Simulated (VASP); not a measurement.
# How long does r²SCAN take for In2TeBr4?

The system is a crystal of composition In2TeBr4. A run at the r²SCAN level (7 atoms, 6×6×6 k mesh) finished in 20 min in VASP, with 1 MPI rank on an Intel Xeon.

Cell: 7 atoms, space group I4/mmm, edges of 7.011 Å, angles of 112.1°, 112.1° and 104.4°, 37.68 Å³ per atom. Single points with forces and stress, run with VASP 6.6.1. Settings: a 6×6×6 k mesh; no spin polarisation.
- PBE (plane waves to 500 eV with PAW (Br, In_d, Te); also fields on a grid): 5.0 min with 1 MPI rank on an AMD EPYC (Zen 5); gap 1.28 eV, pressure 0.0 GPa, largest force 0.004 eV/Å
- r²SCAN (plane waves to 550 eV with PAW (Br, In_d, Te)): 20 min with 1 MPI rank on an Intel Xeon; gap 1.54 eV, pressure −0.7 GPa, largest force 0.062 eV/Å

No ratio is drawn from the two times, since the runs differ in hardware and settings. The time of r²SCAN includes a first step with PBE, which took 5.3 min.

Each step of the r²SCAN run was launched with `mpirun -np 1 vasp_std > vasp.out`.

Times are wall-clock times, each measured once on a shared host, where other jobs can slow it. Gaps are read on the k mesh, which can miss the band edges. The results hold for the settings shown, and need not be converged.
